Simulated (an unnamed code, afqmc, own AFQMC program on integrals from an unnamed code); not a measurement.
# How long does CCSDT(Q) take for BPH3?

BPH3 has 5 atoms, and is taken here as neutral and with spin multiplicity 2. A run at the CCSDT(Q)/cc-pVDZ level (47 basis functions) took 32 s in the unnamed code, on 1 thread of an Intel Xeon Platinum 8488C (Sapphire Rapids).

Neighbour distances: B–P 1.88 Å, P–H 1.42 Å, B–H 1.20 Å. The geometry need not be a minimum. Single points, computed with the unnamed code. Settings: unrestricted.

| Method | Basis | Energy (hartree) | Correlation energy (hartree) | Wall time | Hardware | Notes |
| --- | --- | --- | --- | --- | --- | --- |
| PBE | cc-pVDZ (47 functions) | −367.72325 | – | 0.60 s | 1 thread, Intel Xeon Platinum 8488C (Sapphire Rapids) |  |
| revPBE | cc-pVDZ (47 functions) | −367.86458 | – | 0.60 s | 1 thread, Intel Xeon Platinum 8488C (Sapphire Rapids) |  |
| r²SCAN | cc-pVDZ (47 functions) | −367.88834 | – | 1.2 s | 1 thread, Intel Xeon 6975P-C (Granite Rapids) |  |
| HF | cc-pVDZ (47 functions) | −367.12217 | – | 0.30 s | 1 thread, Intel Xeon Platinum 8488C (Sapphire Rapids) |  |
| B3LYP | cc-pVDZ (47 functions) | −367.96095 | – | 0.81 s | 1 thread, Intel Xeon Platinum 8488C (Sapphire Rapids) |  |
| BHLYP | cc-pVDZ (47 functions) | −367.92245 | – | 0.87 s | 1 thread, Intel Xeon Platinum 8488C (Sapphire Rapids) |  |
| PBE0 | cc-pVDZ (47 functions) | −367.76583 | – | 0.84 s | 1 thread, Intel Xeon 6975P-C (Granite Rapids) |  |
| B2PLYP | cc-pVDZ (47 functions) | −367.76453 | – | 0.97 s | 1 thread, Intel Xeon Platinum 8488C (Sapphire Rapids) | 6 frozen orbitals |
| MP2 | 6-31G* (40 functions) | −367.25950 | −0.15908 | 0.18 s | 1 thread, Intel Xeon Platinum 8488C (Sapphire Rapids) | 6 frozen orbitals; no search from other starts |
| RPA@PBE | cc-pVDZ (47 functions) | −367.47438 | −0.37294 | 0.78 s | 1 thread, Intel Xeon Platinum 8488C (Sapphire Rapids) | 6 frozen orbitals |
| CCSD(T) | cc-pVDZ (47 functions) | −367.35214 | −0.22996 | 2.9 s | 1 thread, Intel Xeon Platinum 8488C (Sapphire Rapids) | 6 frozen orbitals; also forces |
| CCSDT(Q) | cc-pVDZ (47 functions) | −367.35359 | −0.23142 | 32 s | 1 thread, Intel Xeon Platinum 8488C (Sapphire Rapids) | 6 frozen orbitals |

No ratio to PBE/cc-pVDZ is drawn for the higher levels, because of different hardware or settings or searches for a lower state. CCSDT(Q)/cc-pVDZ lies 1.45 millihartree below CCSD(T)/cc-pVDZ.

The geometry is the same as above. Single point, computed with afqmc (an in-house AFQMC program). Settings: cc-pVDZ (47 functions); unrestricted; 11 correlated electrons; integrals made beforehand. AFQMC/HF (phaseless, with the HF trial state; statistical error 1.83 millihartree) result: energy −367.35288 hartree.

The CCSDT(Q)/cc-pVDZ run was launched with `dft run in.yaml --threads 1 --pin off --events-out ev --progress --plain --max-ram 2393MiB`.

Each time is the wall time of a single run on a host shared with other jobs, which makes it rough. The times of the unnamed code are those of a development build of December 2026. Unless noted, its times include a search for a lower state from other starts. The results hold for the settings shown, and need not be converged.
